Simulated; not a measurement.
# Timings for C2H10AlGeN: HF and r²SCAN

C2H10AlGeN (SMILES [CH3][Al]([GeH3])[CH2]N) has 15 atoms, and is taken here as neutral and with spin multiplicity 1. A run at the r²SCAN-D4/def2-SVP level (142 basis functions) needed 3.9 s, on 2 threads of an Arm Neoverse V1. Every run below took under ten seconds.

Neighbour distances include: Al–Ge 2.44 Å, Al–C 1.99 to 2.01 Å, C–N 1.49 Å, Ge–H 1.51 to 1.52 Å. Single points, run with an electronic-structure code. Each one ran with 2 threads of an Arm Neoverse V1.
- r²SCAN-D4 (def2-SVP, 142 functions; no search from other starts): 3.9 s; energy −2455.83407 hartree, HOMO–LUMO gap 3.50 eV
- HF (STO-3G, 52 functions): 0.32 s; energy −2425.16144 hartree

No cost ratio is given, since the runs differ in settings.

The r²SCAN-D4/def2-SVP run was launched with `dft run input.yaml --threads 2 --pin off --max-ram 5220MiB --events-out events.jsonl --progress --plain --runs-dir runs`.

Times are wall-clock times, each measured once on a host shared with other jobs, which makes it rough. The program was a development build of December 2026, and later builds may differ in speed. Unless noted, its times include a search for a lower state from other starts. Results belong to these settings; their convergence is not shown here.
